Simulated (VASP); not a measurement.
# Ba7ScTi8O24: results and run times by method

The system is a supercell of composition Ba7ScTi8O24 with a charge of +1 per cell. A run at the r²SCAN level (40 atoms, 3×3×3 k mesh) took 13 min in VASP, with 4 MPI ranks on an AMD EPYC 7R43 (Zen 3).

Cell: 40 atoms, edges of 8.012 Å, angles of 90°, 12.86 Å³ per atom. Single points with forces and stress, computed with VASP 6.6.1. Settings: a 3×3×3 k mesh; no spin polarisation.
- PBE (plane waves to 520 eV with PAW (Ba_sv, O, Sc_sv, Ti_sv)): 68 s on one NVIDIA H100 GPU and 1 MPI rank on an AMD EPYC 7R13 (Zen 3); largest force 0.024 eV/Å
- r²SCAN (plane waves to 580 eV with PAW (Ba_sv, O, Sc_sv, Ti_sv); also field gradients): 13 min with 4 MPI ranks on an AMD EPYC 7R43 (Zen 3); largest force 0.041 eV/Å

No ratio is drawn from the two times, since the runs differ in hardware and settings. The time of r²SCAN includes a first step with PBE, which took 4.8 min. A busy host probably lengthened the run of PBE.

Each step of the r²SCAN run was launched with `mpirun -np 4 vasp_std > vasp.out`.

Times are wall-clock times, each measured once on a shared host, where other jobs can slow it. Other jobs may have used the GPU too. The results hold for the settings shown, and need not be converged.
